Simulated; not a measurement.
How long does r²SCAN take for CH5FGeSn?

CH5FGeSn (SMILES [CH3][SnH2][Ge][F]) has 9 atoms, and is taken here as neutral and with spin multiplicity 1. A run at the r²SCAN-D4/def2-SVP level (111 basis functions) finished in 2.0 s, on 2 threads of an Arm Neoverse V1. Every run below took under ten seconds.

Neighbour distances include: Sn–Ge 2.75 Å, Sn–C 2.21 Å, Ge–F 1.79 Å, Sn–H 1.71 Å. Single points, computed with an electronic-structure code. Hardware for each run: 2 threads of an Arm Neoverse V1.

Method     Basis                     Energy (hartree)  Wall time  Notes
r²SCAN-D4  def2-SVP (111 functions)  −2431.88431       2.0 s      no search from other starts; core potential
HF         STO-3G (60 functions)     −8153.39247       0.58 s

No cost ratio is given, since the runs differ in settings.

The r²SCAN-D4/def2-SVP run was launched with:
    dft run input.yaml --threads 2 --pin off --max-ram 4350MiB --events-out events.jsonl --progress --plain --runs-dir runs

Each time is the wall time of a single run on a shared host, where other jobs can slow it. The program was a development build of December 2026, and later builds may differ in speed. Unless noted, its times include a search for a lower state from other starts. The results hold for the settings shown, and need not be converged.
